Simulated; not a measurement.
How long does r²SCAN take for CHCl2F2Si?

CHCl2F2Si (SMILES FC(F)[Si+](Cl)Cl) has 7 atoms, and is taken here with a charge of +1 and with spin multiplicity 1. A run at the r²SCAN-D4/def2-SVP level (101 basis functions) needed 3.6 s, on 1 thread of an Arm Neoverse V2. Every run below took under ten seconds.

Neighbour distances: Si–Cl 1.93 to 1.94 Å, Si–C 1.98 Å, C–F 1.35 Å, C–H 1.10 Å. Single points, computed with an electronic-structure code. Hardware for each run: 1 thread of an Arm Neoverse V2.

Method     Basis                     Energy (hartree)  HOMO–LUMO gap (eV)  Wall time  Notes
r²SCAN-D4  def2-SVP (101 functions)  −1447.27303       3.80                3.6 s      no search from other starts
HF         STO-3G (43 functions)     −1428.62995       –                   0.34 s

No ratio is drawn from the two times, since the runs differ in settings.

The r²SCAN-D4/def2-SVP run was launched with:
    dft run input.yaml --threads 1 --pin off --max-ram 2610MiB --events-out events.jsonl --progress --plain --runs-dir runs

Times are wall-clock times, each measured once on a shared host, where other jobs can slow it. The program was a development build of December 2026, and later builds may differ in speed. Unless noted, its times include a search for a lower state from other starts. Results belong to these settings; their convergence is not shown here.
